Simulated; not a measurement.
# What PBE and CCSD(T) cost for GaBH4O

GaBH4O has 7 atoms, and is taken here as neutral and with spin multiplicity 1. A run at the CCSD(T)/def2-TZVPP level (166 basis functions) finished in 58 s, on 2 threads of an Arm Neoverse V1.

Neighbour distances include: Ga–O 2.25 Å, Ga–B 1.98 Å, Ga–H 1.56 Å, O–H 0.96 to 0.97 Å. Single points, computed with an electronic-structure code. Settings: def2-TZVPP (166 functions). Hardware for each run: 2 threads of an Arm Neoverse V1.

| Method | Energy (hartree) | Correlation energy (hartree) | HOMO–LUMO gap (eV) | Wall time | Notes |
| --- | --- | --- | --- | --- | --- |
| PBE-D4 | −2026.83875 | – | – | 2.3 s |  |
| r²SCAN-D4 | −2027.18544 | – | – | 4.6 s |  |
| B3LYP-D4 | −2027.32180 | – | – | 2.9 s |  |
| PBE0-D4 | −2026.88026 | – | 2.34 | 2.8 s |  |
| ωB97M-V | −2027.09986 | – | – | 11 s |  |
| CCSD(T) | −2025.66971 | −0.63154 | – | 58 s | 11 frozen orbitals |

On like hardware and at like settings, r²SCAN-D4 took about 2.0 times as long as PBE-D4, ωB97M-V about 4.7 times and CCSD(T) about 25 times.

The CCSD(T) run was launched with `dft run in.yaml --threads 2 --pin off --events-out ev --progress --plain --max-ram 4352MiB`.

Each time is the wall time of a single run on a host shared with other jobs, which makes it rough. The times of the program are those of a development build of December 2026. Unless noted, its times include a search for a lower state from other starts. The results hold for the settings shown, and need not be converged.
